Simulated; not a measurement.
# TaH4O2Cl2F: results and run times by method

TaH4O2Cl2F has 10 atoms, and is taken here as neutral and with spin multiplicity 1. A geometry optimisation at the B3LYP-D4/def2-SVP level (130 basis functions) finished in 40 s, on 4 threads of an Arm Neoverse V2. Every run below took under a minute.

Neighbour distances at the start include: Ta–Cl 2.35 to 2.38 Å, Ta–F 1.91 Å, Ta–O 1.88 Å, O–H 0.96 to 0.97 Å. No bond of normal length joins TaH2O2Cl2F and H2, which come within 2.13 Å. Geometry optimisation, computed with an electronic-structure code. Settings: def2-SVP (130 functions); core potential. B3LYP-D4 took 40 s on 4 threads of an Arm Neoverse V2. Result: energy −1229.96733 hartree, dipole 3.09 D.

Neighbour distances at the start include: Ta–Cl 2.37 to 2.39 Å, Ta–F 1.91 Å, Ta–O 1.83 to 1.85 Å, O–H 0.94 Å. No bond of normal length joins TaH2O2Cl2F and H2, which come within 2.13 Å. Geometry optimisation, computed with an electronic-structure code. Settings: def2-SVP (130 functions); core potential. HF took 36 s on 2 threads of an Arm Neoverse V1. Result: energy −1226.64482 hartree, dipole 3.73 D.

The B3LYP-D4 run was launched with `dft run input.yaml --threads 4 --pin off --max-ram 5120MiB --backend cpu --events-out ev --progress --plain --runs-dir out`.

Each time is the wall time of a single run on a shared host, where other jobs can slow it. The program was a development build of December 2026, and later builds may differ in speed. Unless noted, its times include a search for a lower state from other starts. Results belong to these settings; their convergence is not shown here.
